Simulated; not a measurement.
# Cd4SO3: results and run times by method

The system is a crystal of composition Cd4SO3. A run at the r²SCAN level (8 atoms, 8×8×8 k mesh) needed 61 s, on 2 threads of an Arm Neoverse V1.

Cell: 8 atoms, space group I-42m, edges of 6.363 Å, angles of 130.6°, 130.6° and 72.4°, 18.14 Å³ per atom. Single points with forces, stress and bands on a path, run with an electronic-structure code. Settings: an 8×8×8 k mesh; no spin polarisation. Each one ran with 2 threads of an Arm Neoverse V1.
- PBE (plane waves to 420 eV with PAW): 30 s; gap 0.05 eV, pressure 3.0 GPa, largest force 0.100 eV/Å
- r²SCAN (plane waves to 500 eV with PAW): 61 s; gap 0.29 eV, pressure 0.0 GPa, largest force 0.001 eV/Å

No ratio is drawn from the two times, since the runs differ in settings.

The r²SCAN run was launched with `dft run input.yaml --threads 2 --pin off --max-ram 3686MiB --backend cpu --events-out ev --progress --plain --runs-dir out`.

Times are wall-clock times, each measured once on a shared host, where other jobs can slow it. The program was a development build of December 2026, and later builds may differ in speed. Gaps are read on the k mesh, which can miss the band edges. Results belong to these settings; their convergence is not shown here.
